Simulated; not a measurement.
# GeP4Te2: results and run times by method

The system is a crystal of composition GeP4Te2. A relaxation of cell and atoms at the r²SCAN+rVV10 level (7 atoms, 4×6×4 k mesh) took 75 s, on 4 threads of an Arm Neoverse V1.

Starting cell: 7 atoms, space group P2/m, edges of 6.548, 3.754 and 6.312 Å, angles of 90°, 109.9° and 90°, 20.84 Å³ per atom. Relaxation of cell and atoms, run with an electronic-structure code. Settings: plane waves to 500 eV with PAW; a 4×6×4 k mesh; no spin polarisation. r²SCAN+rVV10 took 75 s on 4 threads of an Arm Neoverse V1. Result: relaxed volume 21.34 Å³/atom, no gap.

Starting cell: 7 atoms, space group P2/m, edges of 7.181, 4.199 and 7.342 Å, angles of 90°, 108° and 90°, 30.08 Å³ per atom. Relaxation of cell and atoms, computed with an electronic-structure code. Settings: plane waves to 420 eV with PAW; a 4×6×4 k mesh; no spin polarisation. PBEsol took 55 s on 4 threads of an Arm Neoverse V1. Result: relaxed volume 20.84 Å³/atom, no gap.

The r²SCAN+rVV10 run was launched with `dft run input.yaml --threads 4 --pin off --max-ram 4608MiB --backend cpu --events-out ev --progress --plain --runs-dir out`.

Each time is the wall time of a single run on a shared host, where other jobs can slow it. The program was a development build of December 2026, and later builds may differ in speed. Results belong to these settings; their convergence is not shown here.
